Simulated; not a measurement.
CCuFSn at 2 levels of theory: results, times and hardware

CCuFSn has 4 atoms, and is taken here as neutral and with spin multiplicity 1. A run at the r²SCAN-D4/def2-SVP level (85 basis functions) took 9.9 s, on 1 thread of an Intel Xeon 6975P-C (Granite Rapids). Every run below took under a minute.

Neighbour distances: Sn–C 2.05 Å, Cu–F 1.67 Å, Cu–C 1.81 Å. Single points, computed with an electronic-structure code. Hardware for each run: 1 thread of an Intel Xeon 6975P-C (Granite Rapids).

Method     Basis                    Energy (hartree)  Wall time  Notes
r²SCAN-D4  def2-SVP (85 functions)  −1992.30284       9.9 s      no search from other starts; core potential
HF         STO-3G (55 functions)    −7718.91986       5.7 s

No cost ratio is given, since the runs differ in settings.

The r²SCAN-D4/def2-SVP run was launched with:
    dft run input.yaml --threads 1 --pin off --max-ram 2610MiB --events-out events.jsonl --progress --plain --runs-dir runs

Times are wall-clock times, each measured once on a host shared with other jobs, which makes it rough. The program was a development build of December 2026, and later builds may differ in speed. Unless noted, its times include a search for a lower state from other starts. Results belong to these settings; their convergence is not shown here.
